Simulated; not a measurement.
# What r²SCAN and CCSD(T) cost for C7H7N

C7H7N (SMILES N#CC1=CCC2CC12) has 15 atoms, and is taken here as neutral and with spin multiplicity 1. A run at the CCSD(T)/def2-SVP level (147 basis functions) took 39 s, on 4 threads of an Arm Neoverse V1.

Neighbour distances: C–N 1.16 Å, C–C 1.35 to 1.53 Å, C–H 1.09 to 1.11 Å. Single points, run with an electronic-structure code. Each run used 4 threads of an Arm Neoverse V1.
- MP2 (def2-TZVPP, 346 functions; 8 frozen orbitals): 12 s; energy −324.96528 hartree, correlation energy −1.30700 hartree
- CCSD(T) (def2-SVP, 147 functions; 8 frozen orbitals): 39 s; energy −324.48014 hartree, correlation energy −1.17746 hartree

No cost ratio is given, since the runs differ in settings.

Another geometry was used too. Neighbour distances: C–N 1.15 Å, C–C 1.34 to 1.52 Å, C–H 1.08 to 1.09 Å. Single point, computed with an electronic-structure code. Settings: def2-SVP (147 functions); no search from other starts. r²SCAN-D4 took 2.4 s on 4 threads of an Arm Neoverse V1. Result: energy −325.21352 hartree.

The CCSD(T)/def2-SVP run was launched with `dft run input.yaml --threads 4 --pin off --max-ram 7830MiB --events-out events.jsonl --progress --plain --runs-dir runs`.

Each time is the wall time of a single run on a shared host, where other jobs can slow it. The times of the program are those of a development build of December 2026. Unless noted, its times include a search for a lower state from other starts. Results belong to these settings; their convergence is not shown here.
